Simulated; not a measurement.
# C2H4BNS2: results and run times by method

C2H4BNS2 has 10 atoms, and is taken here as neutral and with spin multiplicity 1. A run at the CCSD(T)/def2-TZVPP level (264 basis functions) finished in 3.4 min, on 4 threads of an Arm Neoverse V1. Every run below took under five minutes.

Neighbour distances include: C–S 1.71 to 1.81 Å, B–S 1.89 Å, C–N 1.30 Å, B–N 1.44 Å. Single points, computed with an electronic-structure code. Each run used 4 threads of an Arm Neoverse V1.

| Method | Basis | Energy (hartree) | Correlation energy (hartree) | HOMO–LUMO gap (eV) | Dipole (D) | Wall time | Notes |
| --- | --- | --- | --- | --- | --- | --- | --- |
| BLYP-D4 | def2-TZVPP (264 functions) | −954.64395 | – | 2.90 | – | 2.7 s |  |
| revPBE-D4 | def2-TZVPP (264 functions) | −954.53334 | – | 2.94 | – | 2.6 s |  |
| B97M-V | def2-TZVPP (264 functions) | −954.49129 | – | 3.48 | – | 11 s |  |
| r²SCAN-D4 | def2-TZVPP (264 functions) | −954.54291 | – | 3.35 | 3.30 | 6.0 s | also forces |
| BHLYP-D4 | def2-TZVPP (264 functions) | −954.59312 | – | 7.04 | – | 4.2 s |  |
| HSE06-D4 | def2-TZVPP (264 functions) | −954.20120 | – | 4.18 | – | 4.3 s |  |
| PBE0-D4 | def2-TZVPP (264 functions) | −954.22502 | – | 4.96 | – | 3.9 s |  |
| PBE-QIDH | def2-TZVPP (264 functions) | −954.01633 | – | – | – | 7.5 s | 14 frozen orbitals |
| MP2 | def2-QZVPP (488 functions) | −953.39582 | −1.03553 | – | – | 26 s | 14 frozen orbitals |
| RPA@PBE | def2-TZVPP (264 functions) | −953.83316 | −1.57747 | – | – | 6.5 s | 14 frozen orbitals |
| CCSD(T) | def2-TZVPP (264 functions) | −953.38932 | −1.05835 | – | – | 3.4 min | 14 frozen orbitals |

At the same numerical settings on the same kind of machine, PBE-QIDH/def2-TZVPP took about 2.8 times as long as BLYP-D4/def2-TZVPP, RPA@PBE/def2-TZVPP about 2.4 times and CCSD(T)/def2-TZVPP about 75 times. No ratio to BLYP-D4/def2-TZVPP is drawn for r²SCAN-D4/def2-TZVPP or MP2/def2-QZVPP, since the runs differ in settings.

The CCSD(T)/def2-TZVPP run was launched with `dft run in.yaml --threads 4 --pin off --events-out ev --progress --plain --max-ram 10444MiB`.

Times are wall-clock times, each measured once on a host shared with other jobs, which makes it rough. The program was a development build of December 2026, and later builds may differ in speed. Unless noted, its times include a search for a lower state from other starts. The results hold for the settings shown, and need not be converged.
